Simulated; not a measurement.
# The cost of calculations on Pd3AuSn2

The system is a crystal of composition Pd3AuSn2. A run at the r²SCAN level (6 atoms, 9×9×6 k mesh) needed 50 s, on 2 threads of an Intel Xeon at 2.7 GHz. Every run below took under a minute.

Cell: 6 atoms, space group P-3m1, edges of 4.626, 4.626 and 5.793 Å, angles of 90°, 90° and 120°, 17.89 Å³ per atom. Single points with forces and stress, run with an electronic-structure code. Settings: no spin polarisation.

| Method | Basis | k mesh | Gap (eV) | Pressure (GPa) | Largest force (eV/Å) | Wall time | Hardware | Notes |
| --- | --- | --- | --- | --- | --- | --- | --- | --- |
| PBE | PAW, 420 eV | 8×8×6 | none | −0.1 | 0.115 | 2.0 s | 8 threads, Intel Xeon 6975P-C (Granite Rapids) |  |
| PBEsol | PAW, 420 eV | 9×9×6 | none | −6.8 | 0.100 | 31 s | 2 threads, Intel Xeon at 2.7 GHz | also Bader charges and fields on a grid |
| r²SCAN | PAW, 500 eV | 9×9×6 | none | −4.0 | 0.101 | 50 s | 2 threads, Intel Xeon at 2.7 GHz | also Bader charges and fields on a grid |

No ratio to PBE is drawn for r²SCAN, since the runs differ in hardware and settings.

The r²SCAN run was launched with `dft run input.yaml --threads 2 --pin off --max-ram 4096MiB --backend cpu --events-out ev --progress --plain --runs-dir out`.

Times are wall-clock times, each measured once on a shared host, where other jobs can slow it. The times of the program are those of a development build of December 2026. Results belong to these settings; their convergence is not shown here.
